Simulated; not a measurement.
# What PBE and PBE0 cost for TcO3F

TcO3F has 5 atoms, and is taken here with a charge of +1 and with spin multiplicity 2. A run at the PBE0-D4/def2-TZVP level (164 basis functions) took 15 s, on 2 threads of an Arm Neoverse V1, building on an earlier run. Every run below took under a minute.

Neighbour distances: Tc–F 1.83 Å, Tc–O 1.67 Å. Single points, computed with an electronic-structure code. Settings: def2-TZVP (164 functions); unrestricted; no search from other starts; core potential; started from an earlier run. Hardware for each run: 2 threads of an Arm Neoverse V1.

| Method | Energy (hartree) | Wall time |
| --- | --- | --- |
| PBE-D4 | −405.89434 | 5.5 s |
| r²SCAN-D4 | −406.04627 | 31 s |
| PBE0-D4 | −405.75515 | 15 s |

No ratio to PBE-D4 is drawn for r²SCAN-D4 or PBE0-D4, because of a start from an earlier run.

The PBE0-D4 run was launched with `dft run in.yaml --threads 2 --pin off --events-out ev --progress --plain --max-ram 4352MiB`.

Times are wall-clock times, each measured once on a shared host, where other jobs can slow it. The program was a development build of December 2026, and later builds may differ in speed. The results hold for the settings shown, and need not be converged.
